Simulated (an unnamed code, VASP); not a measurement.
# Timings for CsHF2: PBE, evGW₀@LDA and more

The system is a crystal of composition CsHF2. A run at the evGW₀@LDA level (4 atoms, 3×3×3 k mesh) finished in 15 min in VASP, with 1 MPI rank on an Intel Xeon Platinum 8259CL (Cascade Lake).

Cell: 4 atoms, space group P4/mmm, edges of 3.863, 3.863 and 5.180 Å, angles of 90°, 19.33 Å³ per atom. Single points, run with VASP 6.6.1.

| Method | Basis | k mesh | Gap (eV) | Pressure (GPa) | Largest force (eV/Å) | Wall time | Hardware | Notes |
| --- | --- | --- | --- | --- | --- | --- | --- | --- |
| PBE | PAW (Cs_sv_GW, F_GW, H_GW), 500 eV | 3×3×3 | 6.54 | – | 0.193 | 14 s | 1 MPI rank, Intel Xeon Platinum 8259CL (Cascade Lake) | no spin polarisation; also forces and stress |
| r²SCAN | PAW (Cs_sv, F, H), 660 eV | 5×5×4 | 7.13 | 0.0 | 0.013 | 1.7 min | 1 MPI rank, AMD EPYC 7R13 (Zen 3) | no spin polarisation; also forces, stress and fields on a grid |
| r²SCAN0 | PAW (Cs_sv, F, H), 580 eV | 4×4×3 | 9.45 | −0.7 | 0.297 | 8.1 min | 4 MPI ranks, Intel Xeon Platinum 8559C (Emerald Rapids) | spin-polarised; also forces, stress, populations and fields on a grid |
| evGW₀@LDA | PAW (Cs_sv_GW, F_GW, H_GW), 500 eV | 3×3×3 | 10.38 | – | – | 15 min | 1 MPI rank, Intel Xeon Platinum 8259CL (Cascade Lake) | 200 bands; screening to 150 eV; 4 iterations; PRECFOCK = Fast; no spin polarisation |

No ratio to PBE is drawn for r²SCAN, r²SCAN0 or evGW₀@LDA, since the runs differ in hardware or settings. The 10.38 eV of evGW₀@LDA is a quasiparticle gap; its starting point has 6.24 eV. The times of r²SCAN and r²SCAN0 include a first step with PBE, which took 20 s and 20 s. Of the 15 min for evGW₀@LDA, the GW step itself took 13 min.

The cell is the same as above. Single points with forces, stress and populations, run with the unnamed code. Settings: no spin polarisation.

| Method | Basis | k mesh | Gap (eV) | Pressure (GPa) | Largest force (eV/Å) | Hardware | Notes |
| --- | --- | --- | --- | --- | --- | --- | --- |
| PBE | all-electron LAPW | 7×7×5 | 6.51 | 1.6 | 0.140 | 2 threads, Intel Xeon Platinum 8559C (Emerald Rapids) |  |
| r²SCAN | PAW, 500 eV | 5×5×4 | 7.14 | 0.0 | 0.087 | 1 thread, Intel Xeon Platinum 8259CL (Cascade Lake) | also field gradients |
| B3LYP-D3(BJ)-ATM | PAW (another set), 1300 eV | 4×4×3 | 8.59 | 0.0 | 0.149 | 2 threads, Intel Xeon Platinum 8259CL (Cascade Lake) | also Bader charges |

No ratio to PBE is drawn for r²SCAN or B3LYP-D3(BJ)-ATM, since the runs differ in hardware and settings.

Each step of the evGW₀@LDA run was launched with `mpirun -np 1 vasp_std > vasp.out`.

Times are wall-clock times, each measured once on a shared host, where other jobs can slow it. Gaps are read on the k mesh, which can miss the band edges. Results belong to these settings; their convergence is not shown here.
